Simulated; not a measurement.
The cost of calculations on C4H4B2F2

C4H4B2F2 (SMILES FB1C=CBC=C1F) has 12 atoms, and is taken here as neutral and with spin multiplicity 1. A run at the CCSD(T)/def2-SVP level (132 basis functions) needed 23 s, on 4 threads of an Arm Neoverse V1. Every run below took under a minute.

Neighbour distances include: C–F 1.33 Å, B–F 1.32 Å, C–C 1.35 Å, B–C 1.55 to 1.58 Å. Single points, run with an electronic-structure code. Each run used 4 threads of an Arm Neoverse V1.

Method   Basis                       Energy (hartree)  Correlation energy (hartree)  Wall time  Notes
MP2      def2-TZVPP (304 functions)  −403.53330        −1.28551                      7.8 s      8 frozen orbitals
CCSD(T)  def2-SVP (132 functions)    −402.88033        −1.10544                      23 s       8 frozen orbitals

No cost ratio is given, since the runs differ in settings.

Another geometry was used too. Neighbour distances include: C–F 1.36 Å, B–F 1.32 Å, C–C 1.34 to 1.35 Å, B–C 1.55 to 1.57 Å. Single point, run with an electronic-structure code. Settings: def2-SVP (132 functions); no search from other starts. r²SCAN-D4 took 1.8 s on 4 threads of an Arm Neoverse V1. Result: energy −403.72592 hartree.

The CCSD(T)/def2-SVP run was launched with:
    dft run input.yaml --threads 4 --pin off --max-ram 7830MiB --events-out events.jsonl --progress --plain --runs-dir runs

Each time is the wall time of a single run on a host shared with other jobs, which makes it rough. The program was a development build of December 2026, and later builds may differ in speed. Unless noted, its times include a search for a lower state from other starts. Results belong to these settings; their convergence is not shown here.
